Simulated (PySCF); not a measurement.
C6H4FN3: results and run times by method

C6H4FN3 (SMILES N#CC(F)CC(C#N)C#N) has 14 atoms, and is taken here as neutral and with spin multiplicity 1. A run at the B3LYP/def2-SVP level (160 basis functions) needed 18 s in PySCF, on 1 thread of an Arm Neoverse N1. Every run below took under a minute.

Neighbour distances: C–F 1.38 Å, C–N 1.14 Å, C–C 1.45 to 1.54 Å, C–H 1.09 to 1.10 Å. Single point, computed with PySCF 2.14.0 (with in-house routines). Settings: def2-SVP (160 functions); density fitting; continuum solvent, tetrahydrofuran. B3LYP took 18 s on 1 thread of an Arm Neoverse N1. Result: energy −494.70186 hartree, HOMO–LUMO gap 8.80 eV, dipole 5.25 D.

The geometry is the same as above. NMR calculation, run with PySCF 2.14.0 (with in-house routines). Settings: pcSseg-1 (190 functions); density fitting; continuum solvent, tetrahydrofuran. KT2 took 33 s on 1 thread of an Arm Neoverse N1. Result: mean C shielding 106.6 ppm, mean H shielding 27.46 ppm, HOMO–LUMO gap 6.71 eV.

Each time is the wall time of a single run on a host shared with other jobs, which makes it rough. Results belong to these settings; their convergence is not shown here.
